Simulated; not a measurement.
# What HF and r²SCAN cost for CBr3F

CBr3F (SMILES BrBr.F[C]Br) has 5 atoms, and is taken here as neutral and with spin multiplicity 1. A run at the r²SCAN-D4/def2-SVP level (124 basis functions) finished in 3.9 s, on 2 threads of an Arm Neoverse N1.

Neighbour distances: Br–Br 2.28 Å, C–Br 1.84 Å, C–F 1.30 Å. No bond of normal length joins CBrF and Br2, which come within 3.83 Å. Single points, run with an electronic-structure code. Hardware for each run: 2 threads of an Arm Neoverse N1.
- r²SCAN-D4 (def2-SVP, 124 functions; no search from other starts): 3.9 s; energy −7859.15838 hartree
- HF (STO-3G, 64 functions): 0.85 s; energy −7769.33015 hartree

No ratio is drawn from the two times, since the runs differ in settings.

The r²SCAN-D4/def2-SVP run was launched with `dft run input.yaml --threads 2 --pin off --max-ram 4350MiB --events-out events.jsonl --progress --plain --runs-dir runs`.

Each time is the wall time of a single run on a shared host, where other jobs can slow it. The program was a development build of December 2026, and later builds may differ in speed. Unless noted, its times include a search for a lower state from other starts. The results hold for the settings shown, and need not be converged.
